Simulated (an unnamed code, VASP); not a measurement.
What r²SCAN cost for Ti8

The system is an interface cell of composition Ti8. A relaxation of the atoms and part of the cell at the r²SCAN+rVV10 level (8 atoms, 21×21×5 k mesh) took 78 s in the unnamed code, on 4 threads of an Intel Xeon 6975P-C (Granite Rapids).

Starting cell: 8 atoms, edges of 2.924, 2.924 and 18.552 Å, angles of 90°, 90° and 120°. Relaxation of the atoms and part of the cell, run with the unnamed code. Further output: fields on a grid. Settings: plane waves to 500 eV with PAW (an earlier set); a 21×21×5 k mesh; no spin polarisation. r²SCAN+rVV10 took 78 s on 4 threads of an Intel Xeon 6975P-C (Granite Rapids). Result: no gap.

Another structure of this composition: 8 atoms, edges of 2.862, 2.862 and 18.200 Å, angles of 90°, 90° and 120°. Single point with forces and stress, run with VASP 6.6.1. Settings: plane waves to 400 eV with PAW (Ti_sv); a 21×21×5 k mesh; no spin polarisation; LDA. Result: no gap.

The r²SCAN+rVV10 run was launched with:
    dft run input.yaml --threads 4 --pin off --max-ram 10240MiB --backend cpu --events-out ev --progress --plain --runs-dir out

Times are wall-clock times, each measured once on a shared host, where other jobs can slow it. The times of the unnamed code are those of a development build of December 2026. Results belong to these settings; their convergence is not shown here.
